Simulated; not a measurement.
# Be6O5: results and run times by method

Be6O5 has 11 atoms, and is taken here as neutral and with spin multiplicity 1. A run at the CCSD(T)/def2-SVP level (124 basis functions) finished in 25 s, on 4 threads of an Intel Xeon Platinum 8488C (Sapphire Rapids), building on an earlier run.

Neighbour distances: Be–O 1.40 to 1.69 Å, Be–Be 1.98 to 2.40 Å. Single points, computed with an electronic-structure code. Settings: no search from other starts; started from an earlier run. Each one ran with 4 threads of an Intel Xeon Platinum 8488C (Sapphire Rapids).

| Method | Basis | Energy (hartree) | Correlation energy (hartree) | HOMO–LUMO gap (eV) | Dipole (D) | Wall time | Notes |
| --- | --- | --- | --- | --- | --- | --- | --- |
| PBE-D4 | def2-TZVP (269 functions) | −464.73140 | – | 1.83 | 3.51 | 3.4 s | also forces |
| B97M-V | def2-TZVP (269 functions) | −465.31926 | – | 2.03 | – | 7.0 s |  |
| r²SCAN-D4 | def2-TZVP (269 functions) | −465.07265 | – | 2.14 | – | 4.6 s |  |
| PBE0-D4 | def2-TZVP (269 functions) | −464.74449 | – | 3.31 | – | 4.8 s |  |
| ωB97M-V | def2-TZVP (269 functions) | −465.19002 | – | 6.55 | – | 9.0 s |  |
| B2PLYP | def2-TZVP (269 functions) | −465.02281 | – | – | – | 8.0 s | 5 frozen orbitals |
| MP2 | def2-TZVP (269 functions) | −464.41822 | −1.58855 | – | – | 6.0 s | 5 frozen orbitals |
| CCSD(T) | def2-SVP (124 functions) | −463.37582 | −1.14650 | – | – | 25 s | 5 frozen orbitals |

No ratio to PBE-D4/def2-TZVP is drawn for the higher levels, since the runs differ in settings.

The CCSD(T)/def2-SVP run was launched with `dft run in.yaml --threads 4 --pin off --events-out ev --progress --plain --max-ram 4787MiB`.

Times are wall-clock times, each measured once on a host shared with other jobs, which makes it rough. The times of the program are those of a development build of December 2026. The results hold for the settings shown, and need not be converged.
